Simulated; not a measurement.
Timings for BSiH2OCl: PBE, CCSD(T) and more

BSiH2OCl has 6 atoms, and is taken here as neutral and with spin multiplicity 1. A run at the CCSD(T)/def2-TZVPP level (174 basis functions) took 31 s, on 2 threads of an Arm Neoverse V2. Every run below took under a minute.

Neighbour distances include: Si–Cl 2.10 Å, B–Si 2.06 Å, B–O 1.35 Å, O–H 0.96 Å. Single points, computed with an electronic-structure code. Settings: def2-TZVPP (174 functions). Each run used 2 threads of an Arm Neoverse V2.

Method     Energy (hartree)  Correlation energy (hartree)  HOMO–LUMO gap (eV)  Wall time  Notes
PBE-D4     −850.60790        –                             –                   1.6 s
r²SCAN-D4  −850.94402        –                             –                   3.7 s
B3LYP-D4   −851.10838        –                             –                   2.4 s
PBE0-D4    −850.67253        –                             3.28                2.4 s
ωB97M-V    −850.98648        –                             –                   8.0 s
CCSD(T)    −849.92601        −0.68850                      –                   31 s       12 frozen orbitals

At the same numerical settings on the same kind of machine, r²SCAN-D4 took about 2.3 times as long as PBE-D4, ωB97M-V about 5.0 times and CCSD(T) about 19 times.

The CCSD(T) run was launched with:
    dft run in.yaml --threads 2 --pin off --events-out ev --progress --plain --max-ram 4352MiB

Each time is the wall time of a single run on a host shared with other jobs, which makes it rough. The times of the program are those of a development build of December 2026. Unless noted, its times include a search for a lower state from other starts. Results belong to these settings; their convergence is not shown here.
